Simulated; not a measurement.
# How long does PBE0 take for C6H11CuS?

C6H11CuS has 19 atoms, and is taken here with a charge of +1 and with spin multiplicity 2. A run at the PBE0-D4/def2-TZVP level (334 basis functions) took 28 s, on 4 threads of an Intel Xeon Platinum 8581C (Emerald Rapids). Every run below took under a minute.

Neighbour distances include: Cu–S 2.25 Å, Cu–C 1.88 Å, C–S 1.86 to 1.87 Å, C–C 1.35 to 1.53 Å. Single points, run with an electronic-structure code. Settings: def2-TZVP (334 functions); unrestricted; no search from other starts. Each run used 4 threads of an Intel Xeon Platinum 8581C (Emerald Rapids).

| Method | Energy (hartree) | Wall time | Notes |
| --- | --- | --- | --- |
| PBE-D4 | −2273.06940 | 12 s | started from an earlier run |
| r²SCAN-D4 | −2273.60938 | 17 s | started from an earlier run |
| PBE0-D4 | −2273.12381 | 28 s |  |

No ratio to PBE-D4 is drawn for r²SCAN-D4 or PBE0-D4, because of different settings or a start from an earlier run.

The PBE0-D4 run was launched with `dft run in.yaml --threads 4 --pin off --events-out ev --progress --plain --max-ram 4787MiB`.

Times are wall-clock times, each measured once on a shared host, where other jobs can slow it. The times of the program are those of a development build of December 2026. The results hold for the settings shown, and need not be converged.
